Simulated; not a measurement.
# How long does CCSD(T) take for C5H5ClF2O?

C5H5ClF2O (SMILES FC1(F)COCC=C1Cl) has 14 atoms, and is taken here as neutral and with spin multiplicity 1. A run at the CCSD(T)/def2-SVP level (155 basis functions) finished in 51 s, on 4 threads of an Arm Neoverse V2. Every run below took under a minute.

Neighbour distances include: C–Cl 1.74 Å, C–F 1.36 Å, C–O 1.40 to 1.41 Å, C–C 1.34 to 1.53 Å. Single points, run with an electronic-structure code. Hardware for each run: 4 threads of an Arm Neoverse V2.
- MP2 (def2-TZVPP, 360 functions; 13 frozen orbitals): 12 s; energy −927.37749 hartree, correlation energy −1.71632 hartree
- CCSD(T) (def2-SVP, 155 functions; 13 frozen orbitals): 51 s; energy −926.38507 hartree, correlation energy −1.43803 hartree

No cost ratio is given, since the runs differ in settings.

Another geometry was used too. Neighbour distances include: C–Cl 1.72 Å, C–F 1.36 Å, C–O 1.40 to 1.41 Å, C–C 1.33 to 1.54 Å. Single point, run with an electronic-structure code. Settings: def2-SVP (155 functions); no search from other starts. r²SCAN-D4 took 2.0 s on 4 threads of an Arm Neoverse V2. Result: energy −927.86137 hartree.

The CCSD(T)/def2-SVP run was launched with `dft run input.yaml --threads 4 --pin off --max-ram 7830MiB --events-out events.jsonl --progress --plain --runs-dir runs`.

Each time is the wall time of a single run on a shared host, where other jobs can slow it. The program was a development build of December 2026, and later builds may differ in speed. Unless noted, its times include a search for a lower state from other starts. The results hold for the settings shown, and need not be converged.
